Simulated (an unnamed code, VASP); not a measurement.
# Timings for Ga2AsP: PBE, HSE06 and more

The system is a crystal of composition Ga2AsP. A run at the HSE06 level (8 atoms, 4×4×2 k mesh) needed 3.2 min in the unnamed code, on 4 threads of an Arm Neoverse V2.

Cell: 8 atoms, space group Cm, edges of 6.804, 6.804 and 6.805 Å, angles of 99.6°, 99.6° and 33.6°, 21.45 Å³ per atom. Single points with forces, stress and bands on a path, run with the unnamed code. Settings: no spin polarisation. Hardware for each run: 4 threads of an Arm Neoverse V2.

| Method | Basis | k mesh | Gap (eV) | Pressure (GPa) | Largest force (eV/Å) | Wall time | Notes |
| --- | --- | --- | --- | --- | --- | --- | --- |
| PBE | PAW, 420 eV | 8×8×4 | 1.09 | 2.6 | 0.053 | 43 s | also fields on a grid |
| r²SCAN | PAW, 500 eV | 8×8×4 | 1.61 | 0.0 | 0.002 | 49 s |  |
| HSE06 | PAW, 420 eV | 4×4×2 | 2.04 | 0.6 | 0.036 | 3.2 min |  |
| PBE0 | PAW, 420 eV | 4×4×2 | 2.68 | 0.4 | 0.035 | 3.1 min |  |

No ratio to PBE is drawn for r²SCAN, HSE06 or PBE0, since the runs differ in settings.

Starting cell: 8 atoms, space group Cm, edges of 3.926, 6.800 and 6.800 Å, angles of 99.6°, 90° and 106.8°, 21.39 Å³ per atom. Relaxations of cell and atoms, computed with VASP 6.6.1. Settings: a 6×6×4 k mesh; no spin polarisation.

| Method | Basis | Relaxed volume (Å³/atom) | Gap (eV) |
| --- | --- | --- | --- |
| PBEsol | PAW (As, Ga_d, P), 500 eV | 21.38 | 1.05 |
| r²SCAN | PAW (As, Ga_d, P), 550 eV | 21.45 | 1.58 |

The HSE06 run was launched with `dft run input.yaml --threads 4 --pin off --max-ram 6451MiB --backend cpu --events-out ev --progress --plain --runs-dir out`.

Each time is the wall time of a single run on a shared host, where other jobs can slow it. The times of the unnamed code are those of a development build of December 2026. Gaps are read on the k mesh, which can miss the band edges. The results hold for the settings shown, and need not be converged.
